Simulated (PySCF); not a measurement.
# The cost of calculations on C4H7BrSi2

C4H7BrSi2 (SMILES [SiH3]C1=CC(Br)=C[SiH2]1) has 14 atoms, and is taken here as neutral and with spin multiplicity 1. A run at the PBE0/def2-SVP level (159 basis functions) needed 9.8 s in PySCF, on 1 thread of an Arm Neoverse V2. Every run below took under a minute.

Neighbour distances include: C–Br 1.91 Å, Si–C 1.88 to 1.90 Å, C–C 1.33 to 1.45 Å, Si–H 1.46 to 1.47 Å. Single point, run with PySCF 2.14.0 (with in-house routines). Settings: def2-SVP (159 functions); density fitting; continuum solvent, chloroform. PBE0 took 9.8 s on 1 thread of an Arm Neoverse V2. Result: energy −3308.39897 hartree, HOMO–LUMO gap 5.04 eV, dipole 1.59 D.

The geometry is the same as above. NMR calculation, computed with PySCF 2.14.0 (with in-house routines). Settings: pcSseg-1 (192 functions); density fitting; continuum solvent, chloroform. KT3 took 19 s on 1 thread of an Arm Neoverse V2. Result: mean C shielding 45.9 ppm, mean H shielding 26.65 ppm, HOMO–LUMO gap 3.17 eV.

Times are wall-clock times, each measured once on a shared host, where other jobs can slow it. The results hold for the settings shown, and need not be converged.
